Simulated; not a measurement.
# How long does RPA@PBE take for Sn2Br4?

Sn2Br4 has 6 atoms, and is taken here as neutral and with spin multiplicity 1. A run at the RPA@PBE/def2-TZVP level (292 basis functions) took 22 s, on 4 threads of an Arm Neoverse V1, building on an earlier run. Every run below took under a minute.

Neighbour distances: Sn–Br 2.55 to 2.82 Å. Single points, computed with an electronic-structure code. Settings: no search from other starts. Each one ran with 4 threads of an Arm Neoverse V1.

| Method | Basis | Energy (hartree) | Correlation energy (hartree) | HOMO–LUMO gap (eV) | Dipole (D) | Wall time | Notes |
| --- | --- | --- | --- | --- | --- | --- | --- |
| PBE-D4 | def2-TZVP (292 functions) | −10723.98402 | – | 3.41 | – | 6.0 s | core potential; started from an earlier run |
| r²SCAN-D4 | def2-TZVP (292 functions) | −10725.61985 | – | 3.82 | 2.23 | 16 s | core potential; started from an earlier run; also forces |
| HF | STO-3G (126 functions) | −22105.52601 | – | 10.38 | – | 3.0 s |  |
| B3LYP-D4 | def2-TZVP (292 functions) | −10725.79139 | – | 4.67 | – | 20 s | core potential; started from an earlier run |
| LC-ωPBE | def2-TZVP (292 functions) | −10724.11955 | – | 9.28 | – | 11 s | core potential; started from an earlier run |
| PBE0-D4 | def2-TZVP (292 functions) | −10724.34610 | – | 5.06 | – | 22 s | core potential; started from an earlier run |
| MP2 | def2-TZVP (292 functions) | −10718.36075 | −1.71737 | – | – | 21 s | 44 frozen orbitals; core potential; started from an earlier run |
| RPA@PBE | def2-TZVP (292 functions) | −10718.97935 | −2.43897 | – | – | 22 s | 44 frozen orbitals; core potential; started from an earlier run |

No ratio to PBE-D4/def2-TZVP is drawn for the higher levels, because of different settings or a start from an earlier run.

The RPA@PBE/def2-TZVP run was launched with `dft run in.yaml --threads 4 --pin off --events-out ev --progress --plain --max-ram 4787MiB`.

Times are wall-clock times, each measured once on a host shared with other jobs, which makes it rough. The times of the program are those of a development build of December 2026. Results belong to these settings; their convergence is not shown here.
